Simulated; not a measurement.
# How long does r²SCAN take for Rb3InI6?

The system is a crystal of composition Rb3InI6. A run at the r²SCAN level (10 atoms, 4×4×4 k mesh) finished in 95 s, on 2 threads of an Arm Neoverse N1. Every run below took under five minutes.

Cell: 10 atoms, space group Fm-3m, edges of 9.063 Å, angles of 60°, 52.64 Å³ per atom. Single points with forces, stress, Bader charges and fields on a grid, computed with an electronic-structure code. Settings: a 4×4×4 k mesh; no spin polarisation.
- PBE (plane waves to 420 eV with PAW): 77 s on 1 thread of an Arm Neoverse V1; gap 1.39 eV, pressure 0.0 GPa, largest force 0.004 eV/Å
- r²SCAN (plane waves to 500 eV with PAW): 95 s on 2 threads of an Arm Neoverse N1; gap 1.81 eV, pressure −0.5 GPa, largest force 0.081 eV/Å

No ratio is drawn from the two times, since the runs differ in hardware and settings.

The r²SCAN run was launched with `dft run input.yaml --threads 2 --pin off --max-ram 4096MiB --backend cpu --events-out ev --progress --plain --runs-dir out`.

Each time is the wall time of a single run on a host shared with other jobs, which makes it rough. The program was a development build of December 2026, and later builds may differ in speed. Gaps are read on the k mesh, which can miss the band edges. The results hold for the settings shown, and need not be converged.
